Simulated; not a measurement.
CH3SeSi: results and run times by method

CH3SeSi has 6 atoms, and is taken here with a charge of −1 and with spin multiplicity 1. A run at the CCSD(T)/def2-TZVPPD level (193 basis functions) needed 82 s, on 2 threads of an Arm Neoverse V2. Every run below took under five minutes.

Neighbour distances: C–Se 1.84 Å, Si–C 1.72 Å, Se–H 1.52 Å, Si–H 1.49 to 1.51 Å. Single points, run with an electronic-structure code. Settings: def2-TZVPPD (193 functions). Hardware for each run: 2 threads of an Arm Neoverse V2.

Method     Energy (hartree)  Correlation energy (hartree)  HOMO–LUMO gap (eV)  Wall time  Notes
PBE-D4     −2730.35857       –                             –                   2.6 s
r²SCAN-D4  −2730.85067       –                             –                   6.0 s
B3LYP-D4   −2730.98088       –                             –                   4.4 s
PBE0-D4    −2730.45653       –                             3.70                3.5 s
ωB97M-V    −2730.72632       –                             –                   14 s
CCSD(T)    −2728.94240       −0.63824                      –                   82 s       15 frozen orbitals

At the same numerical settings on the same kind of machine, r²SCAN-D4 took about 2.3 times as long as PBE-D4, ωB97M-V about 5.5 times and CCSD(T) about 32 times.

The CCSD(T) run was launched with:
    dft run in.yaml --threads 2 --pin off --events-out ev --progress --plain --max-ram 4352MiB

Each time is the wall time of a single run on a shared host, where other jobs can slow it. The program was a development build of December 2026, and later builds may differ in speed. Unless noted, its times include a search for a lower state from other starts. The results hold for the settings shown, and need not be converged.
